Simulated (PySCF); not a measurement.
# What PBE and PBE0 cost for C7H15P

C7H15P (SMILES CC(C)(C)C1CCP1) has 23 atoms, and is taken here as neutral and with spin multiplicity 1. An NMR calculation at the PBE0/pcSseg-1 level (218 basis functions) needed 43 s in PySCF, on 1 thread of an Arm Neoverse V2. Every run below took under a minute.

Neighbour distances: C–P 1.89 to 1.90 Å, C–C 1.53 to 1.54 Å, P–H 1.43 Å, C–H 1.10 to 1.11 Å. NMR calculations, run with PySCF 2.14.0 (with in-house routines). Settings: pcSseg-1 (218 functions); density fitting. Hardware for each run: 1 thread of an Arm Neoverse V2.

| Method | Mean C shielding (ppm) | Mean H shielding (ppm) | HOMO–LUMO gap (eV) | Wall time | Notes |
| --- | --- | --- | --- | --- | --- |
| PBE | 148.4 | 29.71 | 4.99 | 56 s |  |
| PBE0 | 154.6 | 29.79 | 7.09 | 43 s | continuum solvent, chloroform |

No cost ratio is given, since the runs differ in settings.

Each time is the wall time of a single run on a shared host, where other jobs can slow it. The results hold for the settings shown, and need not be converged.
